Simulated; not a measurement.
Timings for CH3AlClFGe: r²SCAN and PBE0

CH3AlClFGe has 8 atoms, and is taken here as neutral and with spin multiplicity 3, which need not be its ground state. A run at the PBE0/def2-TZVPD level (247 basis functions) finished in 20 s, on 2 threads of an Intel Xeon Platinum 8259CL (Cascade Lake).

Neighbour distances include: Ge–Cl 2.37 Å, Ge–C 1.92 Å, Al–Cl 2.43 Å, Al–F 1.68 Å. Single point, run with an electronic-structure code. Settings: def2-TZVPD (247 functions); unrestricted. PBE0 took 20 s on 2 threads of an Intel Xeon Platinum 8259CL (Cascade Lake). Result: energy −2918.85124 hartree.

Another geometry was used too. Neighbour distances include: Ge–Cl 2.27 Å, Ge–C 1.99 Å, Al–Cl 2.30 Å, Al–F 1.65 Å. Single point, computed with an electronic-structure code. Settings: def2-SVP (111 functions); unrestricted; no search from other starts. r²SCAN-D4 took 4.2 s on 2 threads of an Intel Xeon Platinum 8259CL (Cascade Lake). Result: energy −2918.72807 hartree.

The PBE0/def2-TZVPD run was launched with:
    dft run input.yaml --threads 2 --pin off --max-ram 4350MiB --events-out events.jsonl --progress --plain --runs-dir runs

Each time is the wall time of a single run on a shared host, where other jobs can slow it. The program was a development build of December 2026, and later builds may differ in speed. Unless noted, its times include a search for a lower state from other starts. Results belong to these settings; their convergence is not shown here.
